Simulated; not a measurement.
# CH4NSi at 6 levels of theory: results, times and hardware

CH4NSi has 7 atoms, and is taken here with a charge of −1 and with spin multiplicity 1. A run at the CCSD(T)/def2-TZVPPD level (190 basis functions) took 31 s, on 2 threads of an Arm Neoverse V1. Every run below took under a minute.

Neighbour distances: Si–N 1.79 Å, Si–C 1.75 Å, N–H 1.01 Å, C–H 1.09 to 1.10 Å. Single points, computed with an electronic-structure code. Settings: def2-TZVPPD (190 functions). Hardware for each run: 2 threads of an Arm Neoverse V1.
- PBE-D4: 1.8 s; energy −384.53755 hartree
- r²SCAN-D4: 3.4 s; energy −384.71748 hartree
- B3LYP-D4: 2.6 s; energy −384.83758 hartree
- PBE0-D4: 2.2 s; energy −384.56686 hartree, HOMO–LUMO gap 4.30 eV
- ωB97M-V: 8.0 s; energy −384.73832 hartree
- CCSD(T) (7 frozen orbitals): 31 s; energy −384.16172 hartree, correlation energy −0.57066 hartree

At the same numerical settings on the same kind of machine, r²SCAN-D4 took about 1.9 times as long as PBE-D4, ωB97M-V about 4.6 times and CCSD(T) about 18 times.

The CCSD(T) run was launched with `dft run in.yaml --threads 2 --pin off --events-out ev --progress --plain --max-ram 4352MiB`.

Each time is the wall time of a single run on a shared host, where other jobs can slow it. The program was a development build of December 2026, and later builds may differ in speed. Unless noted, its times include a search for a lower state from other starts. Results belong to these settings; their convergence is not shown here.
